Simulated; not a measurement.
C2H3BClNO at 2 levels of theory: results, times and hardware

C2H3BClNO has 9 atoms, and is taken here with a charge of +1 and with spin multiplicity 2. A run at the ωB97/pcseg-2 level (226 basis functions) took 27 s, on 4 threads of an Arm Neoverse V1.

Neighbour distances include: B–Cl 1.83 Å, C–O 1.18 Å, C–N 1.18 Å, B–N 1.43 Å. The geometry need not be a minimum. Single point, run with an electronic-structure code. Settings: pcseg-2 (226 functions); unrestricted. ωB97 took 27 s on 4 threads of an Arm Neoverse V1. Result: energy −692.78440 hartree.

Another geometry was used too. Neighbour distances include: B–Cl 1.85 Å, C–O 1.10 Å, C–N 1.37 Å, B–N 1.35 Å. No bond of normal length joins C2H2BClNO and H, which come within 1.52 Å. The geometry need not be a minimum. Single point, run with an electronic-structure code. Settings: STO-3G (37 functions); restricted open-shell; no search from other starts. revPBE-D3(BJ)-ATM took 0.50 s on 4 threads of an Arm Neoverse V1. Result: energy −684.50569 hartree.

The ωB97/pcseg-2 run was launched with:
    dft run in.yaml --threads 4 --pin off --events-out ev --progress --plain --max-ram 10444MiB

Each time is the wall time of a single run on a shared host, where other jobs can slow it. The times of the program are those of a development build of December 2026. Unless noted, its times include a search for a lower state from other starts. Results belong to these settings; their convergence is not shown here.
